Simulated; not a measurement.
# What PBE and MP2 cost for CuSe5

CuSe5 has 6 atoms, and is taken here as neutral and with spin multiplicity 2. A run at the MP2/def2-SVP level (191 basis functions) took 32 s, on 4 threads of an Arm Neoverse V2, building on an earlier run. Every run below took under a minute.

Neighbour distances: Se–Se 2.36 to 2.44 Å, Cu–Se 2.34 to 2.57 Å. Single points, computed with an electronic-structure code. Settings: def2-SVP (191 functions); unrestricted; no search from other starts; started from an earlier run. Each run used 4 threads of an Arm Neoverse V2.
- PBE-D4 (also forces): 7.5 s; energy −13644.71589 hartree, dipole 1.53 D
- revPBE-D4: 7.0 s; energy −13645.67088 hartree
- r²SCAN-D4: 17 s; energy −13646.70280 hartree
- PBE0-D4: 22 s; energy −13645.06966 hartree
- B2PLYP (54 frozen orbitals): 32 s; energy −13644.41710 hartree
- MP2 (54 frozen orbitals): 32 s; energy −13637.93104 hartree, correlation energy −1.41007 hartree

No ratio to PBE-D4 is drawn for the higher levels, since the runs differ in settings.

The MP2 run was launched with `dft run in.yaml --threads 4 --pin off --events-out ev --progress --plain --max-ram 4787MiB`.

Times are wall-clock times, each measured once on a host shared with other jobs, which makes it rough. The program was a development build of December 2026, and later builds may differ in speed. Results belong to these settings; their convergence is not shown here.
